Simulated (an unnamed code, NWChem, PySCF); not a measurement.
# How long does CCSD(T) take for GeHSF3?

GeHSF3 (SMILES [F][Ge]([F])([F])[SH]) has 6 atoms, and is taken here as neutral and with spin multiplicity 1. A run at the CCSD(T)/def2-TZVPP level (197 basis functions) finished in 76 s in the unnamed code, on 4 threads of an Arm Neoverse V2.

Neighbour distances: Ge–S 2.17 Å, Ge–F 1.70 to 1.71 Å, S–H 1.35 Å. Single points, run with the unnamed code. Hardware for each run: 4 threads of an Arm Neoverse V2.

| Method | Basis | Energy (hartree) | Correlation energy (hartree) | HOMO–LUMO gap (eV) | Dipole (D) | Wall time | Notes |
| --- | --- | --- | --- | --- | --- | --- | --- |
| LDA | def2-TZVPP (197 functions) | −2769.20282 | – | 4.88 | – | 0.80 s |  |
| revPBE-D4 | def2-TZVPP (197 functions) | −2775.29770 | – | 5.15 | – | 1.1 s |  |
| B97M-V | def2-TZVPP (197 functions) | −2775.02970 | – | 5.83 | – | 5.5 s |  |
| r²SCAN-D4 | def2-TZVPP (197 functions) | −2775.47430 | – | 5.72 | 2.47 | 3.3 s | also forces |
| CAM-B3LYP-D4 | def2-TZVPP (197 functions) | −2775.69902 | – | 9.88 | – | 2.2 s |  |
| HSE06-D4 | def2-TZVPP (197 functions) | −2774.92635 | – | 6.70 | – | 2.2 s |  |
| PBE0-D4 | def2-TZVPP (197 functions) | −2774.94480 | – | 7.48 | – | 1.9 s |  |
| PBE-QIDH | def2-TZVPP (197 functions) | −2774.49963 | – | – | – | 3.3 s | 17 frozen orbitals |
| MP2 | def2-TZVPD (229 functions) | −2773.14701 | −1.04166 | – | – | 7.0 s | 22 frozen orbitals; also forces |
| RPA@PBE | def2-TZVPP (197 functions) | −2773.77597 | −1.76044 | – | – | 2.7 s | 17 frozen orbitals |
| CCSD(T) | def2-TZVPP (197 functions) | −2773.31935 | −1.21623 | – | – | 76 s | 17 frozen orbitals |

On like hardware and at like settings, PBE-QIDH/def2-TZVPP took about 2.9 times as long as revPBE-D4/def2-TZVPP, RPA@PBE/def2-TZVPP about 2.4 times and CCSD(T)/def2-TZVPP about 66 times. No ratio to revPBE-D4/def2-TZVPP is drawn for r²SCAN-D4/def2-TZVPP or MP2/def2-TZVPD, since the runs differ in settings.

Neighbour distances: Ge–S 2.17 Å, Ge–F 1.70 to 1.71 Å, S–H 1.35 Å. Single points, computed with PySCF 2.14.0. Settings: density fitting. Each one ran with 2 threads of an Arm Neoverse V2.

| Method | Basis | Energy (hartree) | Correlation energy (hartree) | HOMO–LUMO gap (eV) | Dipole (D) | Notes |
| --- | --- | --- | --- | --- | --- | --- |
| PBE-D4 | def2-TZVPP (197 functions) | −2774.86398 | – | 5.07 | 2.42 |  |
| r²SCAN-D4 | def2-TZVPP (197 functions) | −2775.47435 | – | 5.72 | 2.47 |  |
| B3LYP-D4 | def2-TZVPP (197 functions) | −2775.69342 | – | 6.86 | 2.58 |  |
| B2PLYP | def2-TZVPP (197 functions) | −2774.98141 | – | – | – | 17 frozen orbitals |
| MP2 | def2-TZVPP (197 functions) | −2773.26997 | −1.16696 | – | – | 17 frozen orbitals |
| CCSD(T) | def2-SVP (97 functions) | −2772.24329 | −0.94036 | – | – | 17 frozen orbitals |

Another geometry was used too. Neighbour distances: Ge–S 2.17 Å, Ge–F 1.71 Å, S–H 1.35 Å. Single points with forces, computed with NWChem 7.3.0. Each one ran with 1 thread of an AMD EPYC 9R45 (Zen 5).

| Method | Basis | Energy (hartree) | HOMO–LUMO gap (eV) | Dipole (D) | Notes |
| --- | --- | --- | --- | --- | --- |
| SVWN5 | 6-31G** (97 functions) | −2768.73250 | 4.84 | 2.30 |  |
| HF | 6-31G* (94 functions) | −2771.62066 | 14.54 | 2.56 |  |
| B3LYP | 6-31G* (101 functions) | −2775.20941 | – | 2.32 | Cartesian functions |

No ratio to SVWN5/6-31G** is drawn for B3LYP/6-31G*, since the runs differ in settings.

The CCSD(T)/def2-TZVPP run was launched with `dft run in.yaml --threads 4 --pin off --events-out ev --progress --plain --max-ram 10444MiB`.

Times are wall-clock times, each measured once on a host shared with other jobs, which makes it rough. The unnamed code was a development build of December 2026, and later builds may differ in speed. Unless noted, its times include a search for a lower state from other starts. The results hold for the settings shown, and need not be converged.
